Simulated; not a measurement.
Timings for GaSi2NH8: PBE, CCSD(T) and more

GaSi2NH8 (SMILES [SiH3][NH][GaH][SiH3]) has 12 atoms, and is taken here as neutral and with spin multiplicity 1. A run at the CCSD(T)/def2-TZVPP level (275 basis functions) took 4.5 min, on 4 threads of an Arm Neoverse V1. Every run below took under five minutes.

Neighbour distances include: Ga–Si 2.41 Å, Ga–N 1.84 Å, Si–N 1.72 Å, Ga–H 1.57 Å. Single points, run with an electronic-structure code. Each one ran with 4 threads of an Arm Neoverse V1.

Method     Basis                       Energy (hartree)  Correlation energy (hartree)  HOMO–LUMO gap (eV)  Dipole (D)  Wall time  Notes
PBE-D4     def2-TZVPP (275 functions)  −2562.80657       –                             4.15                0.81        3.4 s      also forces
r²SCAN-D4  def2-TZVPP (275 functions)  −2563.37896       –                             4.59                0.87        6.5 s      also forces
B3LYP-D4   def2-TZVPP (275 functions)  −2563.59455       –                             5.70                0.84        7.0 s      also forces
PBE0-D4    def2-TZVPP (275 functions)  −2562.91332       –                             6.14                –           4.5 s
ωB97X-V    def2-TZVPP (275 functions)  −2563.19040       –                             10.42               –           12 s
B2PLYP     def2-TZVPP (275 functions)  −2562.81818       –                             –                   –           7.5 s      20 frozen orbitals
MP2        def2-QZVPP (526 functions)  −2561.34794       −0.98248                      –                   –           32 s       20 frozen orbitals
CCSD(T)    def2-TZVPP (275 functions)  −2561.08404       −0.78019                      –                   –           4.5 min    20 frozen orbitals

At the same numerical settings on the same kind of machine, r²SCAN-D4/def2-TZVPP took about 1.9 times as long as PBE-D4/def2-TZVPP, and B3LYP-D4/def2-TZVPP about 2.1 times. No ratio to PBE-D4/def2-TZVPP is drawn for the other higher levels, since the runs differ in settings.

The CCSD(T)/def2-TZVPP run was launched with:
    dft run in.yaml --threads 4 --pin off --events-out ev --progress --plain --max-ram 10444MiB

Each time is the wall time of a single run on a shared host, where other jobs can slow it. The times of the program are those of a development build of December 2026. Unless noted, its times include a search for a lower state from other starts. The results hold for the settings shown, and need not be converged.
